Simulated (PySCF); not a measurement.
# What PBE and PBE0 cost for C6H9NO

C6H9NO (SMILES CCc1ocnc1C) has 17 atoms, and is taken here as neutral and with spin multiplicity 1. An NMR calculation at the PBE0/pcSseg-1 level (181 basis functions) took 25 s in PySCF, on 1 thread of an Arm Neoverse V1. Every run below took under a minute.

Neighbour distances: C–O 1.34 to 1.36 Å, C–N 1.29 to 1.37 Å, C–C 1.37 to 1.53 Å, C–H 1.07 to 1.09 Å. NMR calculations with field gradients, run with PySCF 2.14.0 (with in-house routines). Settings: pcSseg-1 (181 functions); density fitting. Hardware for each run: 1 thread of an Arm Neoverse V1.

| Method | Mean C shielding (ppm) | Mean H shielding (ppm) | HOMO–LUMO gap (eV) | Wall time | Notes |
| --- | --- | --- | --- | --- | --- |
| PBE | 100.5 | 29.03 | 4.73 | 40 s | also a triplet excitation |
| PBE0 | 103.7 | 29.09 | 6.75 | 25 s |  |

No ratio is drawn from the two times, since the runs differ in settings.

Times are wall-clock times, each measured once on a shared host, where other jobs can slow it. The results hold for the settings shown, and need not be converged.
